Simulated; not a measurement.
# What PBE and HSE06 cost for Mo17Te37

The system is a supercell of composition Mo17Te37 with a charge of +2 per cell. A run at the HSE06 level (54 atoms, 1×1×1 shifted k mesh) finished in 2.3 min, on one NVIDIA H100 GPU and 2 threads of an AMD EPYC 7R13 (Zen 3), building on an earlier run. Every run below took under five minutes.

Cell: 54 atoms, edges of 10.419, 10.419 and 13.773 Å, angles of 90°, 90° and 120°, 23.98 Å³ per atom. Single points with forces, run with an electronic-structure code. Settings: a 1×1×1 shifted k mesh; spin-polarised; total moment held. Hardware for each run: one NVIDIA H100 GPU and 2 threads of an AMD EPYC 7R13 (Zen 3).

| Method | Basis | Gap (eV) | Largest force (eV/Å) | Net moment (μB) | Wall time | Notes |
| --- | --- | --- | --- | --- | --- | --- |
| PBE | PAW (an earlier set), 550 eV | 0.03 | 0.007 | 2.00 | 6.5 s |  |
| r²SCAN | PAW (an earlier set), 500 eV | 0.23 | 0.342 | 2.00 | 24 s |  |
| HSE06 | PAW (an earlier set), 420 eV | – | 0.585 | – | 2.3 min | started from an earlier run; also populations, field gradients and analysis of states |

No ratio to PBE is drawn for r²SCAN or HSE06, since the runs differ in settings. At one k point in this cell, the results of HSE06 may be off.

Each time is the wall time of a single run on a host shared with other jobs, which makes it rough. Other jobs may have used the GPU too. The times of the program are those of a development build of December 2026. With spin, its times can include a search for a lower state. Gaps lie between the cell's highest filled and lowest empty level on the k mesh. The results hold for the settings shown, and need not be converged.
